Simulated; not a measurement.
# CHISi: results and run times by method

CHISi has 4 atoms, and is taken here as neutral and with spin multiplicity 1. A run at the B3LYP-D4/def2-TZVPP level (137 basis functions) finished in 2.9 s, on 2 threads of an Arm Neoverse V2. Every run below took under a minute.

Neighbour distances: Si–I 2.41 Å, C–I 2.05 Å, C–H 1.12 Å. Single points, run with an electronic-structure code. Settings: def2-TZVPP (137 functions); core potential. Each one ran with 2 threads of an Arm Neoverse V2.
- PBE-D4: 2.1 s; energy −625.48395 hartree
- r²SCAN-D4: 5.5 s; energy −625.73815 hartree
- B3LYP-D4: 2.9 s; energy −625.79047 hartree
- PBE0-D4: 3.2 s; energy −625.50951 hartree, HOMO–LUMO gap 1.43 eV
- ωB97M-V: 23 s; energy −625.59486 hartree

At the same numerical settings on the same kind of machine, r²SCAN-D4 took about 2.6 times as long as PBE-D4, and ωB97M-V about 11 times.

The B3LYP-D4 run was launched with `dft run in.yaml --threads 2 --pin off --events-out ev --progress --plain --max-ram 4352MiB`.

Each time is the wall time of a single run on a shared host, where other jobs can slow it. The program was a development build of December 2026, and later builds may differ in speed. Unless noted, its times include a search for a lower state from other starts. Results belong to these settings; their convergence is not shown here.
